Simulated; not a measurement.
# Timings for BSiTeF: r²SCAN, CCSD(T) and more

BSiTeF (SMILES F[Si]B=[Te]) has 4 atoms, and is taken here as neutral and with spin multiplicity 1. A run at the CCSD(T)/def2-TZVPP level (154 basis functions) finished in 1.7 min, on 1 thread of an Intel Xeon at 2.5 GHz (Skylake/Cascade Lake). Every run below took under five minutes.

Neighbour distances: B–Te 1.94 Å, Si–F 1.66 Å, B–Si 1.89 Å. Single points, run with an electronic-structure code. Hardware for each run: 1 thread of an Intel Xeon at 2.5 GHz (Skylake/Cascade Lake).
- r²SCAN-D4 (def2-SVP, 72 functions; no search from other starts; core potential): 3.3 s; energy −682.01257 hartree, HOMO–LUMO gap 1.38 eV
- HF (STO-3G, 46 functions): 1.2 s; energy −6955.08202 hartree

No cost ratio is given, since the runs differ in settings.

Another geometry was used too. Neighbour distances: B–Te 1.97 Å, Si–F 1.66 Å, B–Si 2.06 Å. Single point, run with an electronic-structure code. Settings: def2-TZVPP (154 functions); core potential. CCSD(T) (11 frozen orbitals) took 1.7 min on 1 thread of an Intel Xeon at 2.5 GHz (Skylake/Cascade Lake). Result: energy −681.03042 hartree, correlation energy −0.91649 hartree.

The CCSD(T)/def2-TZVPP run was launched with `dft run input.yaml --threads 1 --pin off --max-ram 2610MiB --events-out events.jsonl --progress --plain --runs-dir runs`.

Times are wall-clock times, each measured once on a host shared with other jobs, which makes it rough. The times of the program are those of a development build of December 2026. Unless noted, its times include a search for a lower state from other starts. The results hold for the settings shown, and need not be converged.
